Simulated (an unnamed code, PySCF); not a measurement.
# What r²SCAN cost for C2H9B2N

C2H9B2N (SMILES BCBNC) has 14 atoms, and is taken here as neutral and with spin multiplicity 1.

Neighbour distances include: C–N 1.44 Å, B–N 1.38 Å, B–C 1.56 to 1.60 Å, N–H 1.01 Å. Single points, run with the unnamed code. Hardware for each run: 2 threads of an Intel Xeon Platinum 8375C (Ice Lake).
- r²SCAN-D4 (def2-SVP, 115 functions; no search from other starts): 1.2 s; energy −185.83768 hartree
- HF (STO-3G, 34 functions): 0.18 s; energy −182.58162 hartree

No cost ratio is given, since the runs differ in settings.

Another geometry was used too. Neighbour distances include: C–N 1.44 Å, B–N 1.38 Å, B–C 1.55 to 1.60 Å, N–H 1.01 Å. NMR calculation with field gradients and fields on a grid, run with PySCF 2.14.0 (with in-house routines). Settings: pcSseg-1 (130 functions); density fitting; PBE0. Result: mean C shielding 146.2 ppm, mean H shielding 27.41 ppm, HOMO–LUMO gap 6.61 eV.

The r²SCAN-D4/def2-SVP run was launched with `dft run input.yaml --threads 2 --pin off --max-ram 4350MiB --events-out events.jsonl --progress --plain --runs-dir runs`.

Times are wall-clock times, each measured once on a shared host, where other jobs can slow it. The unnamed code was a development build of December 2026, and later builds may differ in speed. Unless noted, its times include a search for a lower state from other starts. The results hold for the settings shown, and need not be converged.
